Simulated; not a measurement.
# C2H7Ge: results and run times by method

C2H7Ge (SMILES [CH3][GeH+][CH3]) has 10 atoms, and is taken here with a charge of +1 and with spin multiplicity 3, which need not be its ground state. A run at the PBE0/def2-TZVPD level (191 basis functions) needed 22 s, on 2 threads of an Arm Neoverse V1.

Neighbour distances: Ge–C 1.90 Å, Ge–H 1.53 Å, C–H 1.10 Å. Single point, run with an electronic-structure code. Settings: def2-TZVPD (191 functions); unrestricted. PBE0 took 22 s on 2 threads of an Arm Neoverse V1. Result: energy −2156.64053 hartree.

Another geometry was used too. Neighbour distances: Ge–C 1.97 Å, Ge–H 1.54 Å, C–H 1.09 Å. Single point, computed with an electronic-structure code. Settings: def2-SVP (95 functions); unrestricted; no search from other starts. r²SCAN-D4 took 3.6 s on 2 threads of an Arm Neoverse V1. Result: energy −2156.60295 hartree.

The PBE0/def2-TZVPD run was launched with `dft run input.yaml --threads 2 --pin off --max-ram 4350MiB --events-out events.jsonl --progress --plain --runs-dir runs`.

Times are wall-clock times, each measured once on a host shared with other jobs, which makes it rough. The times of the program are those of a development build of December 2026. Unless noted, its times include a search for a lower state from other starts. Results belong to these settings; their convergence is not shown here.
